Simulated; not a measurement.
What PBE and CCSD(T) cost for C4H12AuOP

C4H12AuOP has 19 atoms, and is taken here with a charge of +1 and with spin multiplicity 2. A run at the CCSD(T)/def2-TZVPP level (421 basis functions) needed 6.9 min, on one NVIDIA H100 GPU and 4 threads of an AMD EPYC 7R13 (Zen 3). Every run below took under ten minutes.

Neighbour distances include: Au–P 2.21 Å, Au–O 1.98 Å, C–P 1.82 Å, C–O 1.39 Å. Single points, computed with an electronic-structure code. Settings: unrestricted; core potential. Each one ran with one NVIDIA H100 GPU and 4 threads of an AMD EPYC 7R13 (Zen 3).

Method     Basis                       Energy (hartree)  Correlation energy (hartree)  Wall time  Notes
PBE-D4     def2-TZVPP (421 functions)  −711.44022        –                             13 s
r²SCAN-D4  def2-TZVPP (421 functions)  −711.75603        –                             15 s
B3LYP-D4   def2-TZVPP (421 functions)  −711.94850        –                             16 s
PBE0-D4    def2-TZVPP (421 functions)  −711.44729        –                             15 s
ωB97M-V    def2-TZVPP (421 functions)  −711.60359        –                             25 s
B2PLYP     def2-TZVPP (421 functions)  −711.37142        –                             23 s       10 frozen orbitals
MP2        def2-QZVPP (803 functions)  −710.63427        −1.84921                      28 s       10 frozen orbitals
CCSD(T)    def2-TZVPP (421 functions)  −710.55470        −1.79200                      6.9 min    10 frozen orbitals

No ratio to PBE-D4/def2-TZVPP is drawn for the higher levels, because of different settings or searches for a lower state.

The CCSD(T)/def2-TZVPP run was launched with:
    dft run in.yaml --threads 4 --pin off --events-out ev --progress --plain --max-ram 66560MiB --backend cuda --devices 0, --max-vram 37GiB

Times are wall-clock times, each measured once on a shared host, where other jobs can slow it. Other jobs may have used the GPU too. The program was a development build of December 2026, and later builds may differ in speed. Unless noted, its times include a search for a lower state from other starts. The results hold for the settings shown, and need not be converged.
